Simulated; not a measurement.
# C14H16Cr: results and run times by method

C14H16Cr has 31 atoms, and is taken here with a charge of +2 and with spin multiplicity 1. A run at the HSE06-D4/def2-TZVP level (575 basis functions) took 5.5 s, on one NVIDIA H100 GPU and 2 threads of an AMD EPYC 7R13 (Zen 3), building on an earlier run. Every run below took under ten seconds.

Neighbour distances: Cr–C 2.14 to 2.17 Å, C–C 1.43 to 1.50 Å, C–H 1.10 to 1.11 Å. Single points, run with an electronic-structure code. Settings: def2-TZVP (575 functions); no search from other starts; density fitting; started from an earlier run. Each one ran with one NVIDIA H100 GPU and 2 threads of an AMD EPYC 7R13 (Zen 3).
- PBE-D4: 3.0 s; energy −1586.30706 hartree
- r²SCAN-D4: 4.3 s; energy −1586.87038 hartree
- BHLYP-D4: 6.0 s; energy −1586.79298 hartree, HOMO–LUMO gap 5.72 eV
- CAM-B3LYP-D4: 4.0 s; energy −1586.91122 hartree, HOMO–LUMO gap 5.27 eV
- HSE06-D4: 5.5 s; energy −1586.29658 hartree, HOMO–LUMO gap 1.77 eV

No ratio to PBE-D4 is drawn for the higher levels, because of a start from an earlier run.

The HSE06-D4 run was launched with `dft run in.yaml --threads 2 --pin off --events-out ev --progress --plain --max-ram 22528MiB --backend cuda --devices 0, --max-vram 18GiB`.

Each time is the wall time of a single run on a host shared with other jobs, which makes it rough. Other jobs may have used the GPU too. The program was a development build of December 2026, and later builds may differ in speed. The results hold for the settings shown, and need not be converged.
